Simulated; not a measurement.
SnSi2H6Cl2: results and run times by method

SnSi2H6Cl2 (SMILES [SiH3][Sn]([SiH3])([Cl])[Cl]) has 11 atoms, and is taken here as neutral and with spin multiplicity 1. A run at the CCSD(T)/def2-TZVPP level (302 basis functions) needed 12 min, on 4 threads of an Arm Neoverse V1.

Neighbour distances: Sn–Cl 2.35 Å, Sn–Si 2.57 Å, Si–H 1.48 Å. Single points, computed with an electronic-structure code. Each run used 4 threads of an Arm Neoverse V1.

Method     Basis                         Energy (hartree)  Correlation energy (hartree)  HOMO–LUMO gap (eV)  Dipole (D)  Wall time  Notes
BLYP-D4    def2-TZVPP (302 functions)    −1717.38636       –                             4.32                –           4.4 s      core potential
revPBE-D4  def2-TZVPP (302 functions)    −1717.22244       –                             4.43                –           4.4 s      core potential
B97M-V     def2-TZVPP (302 functions)    −1717.05783       –                             5.03                –           24 s       core potential
r²SCAN-D4  def2-TZVPP (302 functions)    −1717.41103       –                             4.90                3.59        11 s       core potential; also forces
HF         ANO-RCC-VTZP (288 functions)  −7678.29976       –                             –                   4.00        44 s       unrestricted; also forces
HSE06-D4   def2-TZVPP (302 functions)    −1716.87723       –                             5.58                –           10 s       core potential
PBE0-D4    def2-TZVPP (302 functions)    −1716.90848       –                             6.33                –           9.0 s      core potential
ωB97X-V    def2-TZVPP (302 functions)    −1717.19785       –                             10.50               –           19 s       core potential
PBE-QIDH   def2-TZVPP (302 functions)    −1716.36438       –                             –                   –           14 s       24 frozen orbitals; core potential
MP2        def2-QZVPP (542 functions)    −1715.13417       −1.22250                      –                   –           47 s       24 frozen orbitals; core potential
RPA@PBE    def2-TZVPP (302 functions)    −1715.37211       −1.58731                      –                   –           12 s       24 frozen orbitals; core potential
CCSD(T)    def2-TZVPP (302 functions)    −1714.92196       −1.05601                      –                   –           12 min     24 frozen orbitals; core potential

At the same numerical settings on the same kind of machine, PBE-QIDH/def2-TZVPP took about 3.1 times as long as BLYP-D4/def2-TZVPP, RPA@PBE/def2-TZVPP about 2.6 times and CCSD(T)/def2-TZVPP about 170 times. No ratio to BLYP-D4/def2-TZVPP is drawn for r²SCAN-D4/def2-TZVPP or MP2/def2-QZVPP, since the runs differ in settings.

The CCSD(T)/def2-TZVPP run was launched with:
    dft run in.yaml --threads 4 --pin off --events-out ev --progress --plain --max-ram 11315MiB

Times are wall-clock times, each measured once on a shared host, where other jobs can slow it. The times of the program are those of a development build of December 2026. Unless noted, its times include a search for a lower state from other starts. The results hold for the settings shown, and need not be converged.
